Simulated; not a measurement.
The cost of calculations on CaTiO3

The system is a crystal of composition CaTiO3. A run at the r²SCAN level (20 atoms, 4×4×3 k mesh) took 58 s, on 1 thread of an Arm Neoverse V2. Every run below took under a minute.

Cell: 20 atoms, space group Cmcm, edges of 5.411, 5.411 and 7.685 Å, angles of 90°, 90° and 90.6°, 11.25 Å³ per atom. Single points with forces, stress, populations and field gradients, run with an electronic-structure code. Settings: a 4×4×3 k mesh; no spin polarisation. Each one ran with 1 thread of an Arm Neoverse V2.

Method  Basis        Gap (eV)  Pressure (GPa)  Largest force (eV/Å)  Wall time  Notes
PBE     PAW, 420 eV  2.20      3.1             0.084                 30 s       also fields on a grid
r²SCAN  PAW, 500 eV  2.56      −1.2            0.030                 58 s

No ratio is drawn from the two times, since the runs differ in settings.

The r²SCAN run was launched with:
    dft run input.yaml --threads 1 --pin off --max-ram 2560MiB --backend cpu --events-out ev --progress --plain --runs-dir out

Times are wall-clock times, each measured once on a shared host, where other jobs can slow it. The times of the program are those of a development build of December 2026. Gaps are read on the k mesh, which can miss the band edges. Results belong to these settings; their convergence is not shown here.
